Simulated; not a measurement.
# The cost of calculations on C3H5LiO

C3H5LiO (SMILES [Li][O]C1CC1) has 10 atoms, and is taken here as neutral and with spin multiplicity 1. A run at the r²SCAN-D4/def2-SVP level (90 basis functions) needed 2.8 s, on 1 thread of an Arm Neoverse V2. Every run below took under ten seconds.

Neighbour distances: C–O 1.36 Å, C–C 1.50 to 1.51 Å, Li–O 1.55 Å, C–H 1.08 to 1.09 Å. Single points, run with an electronic-structure code. Hardware for each run: 1 thread of an Arm Neoverse V2.
- r²SCAN-D4 (def2-SVP, 90 functions; no search from other starts): 2.8 s; energy −199.80033 hartree
- HF (STO-3G, 30 functions): 0.32 s; energy −196.30101 hartree

No ratio is drawn from the two times, since the runs differ in settings.

The r²SCAN-D4/def2-SVP run was launched with `dft run input.yaml --threads 1 --pin off --max-ram 2610MiB --events-out events.jsonl --progress --plain --runs-dir runs`.

Each time is the wall time of a single run on a shared host, where other jobs can slow it. The program was a development build of December 2026, and later builds may differ in speed. Unless noted, its times include a search for a lower state from other starts. Results belong to these settings; their convergence is not shown here.
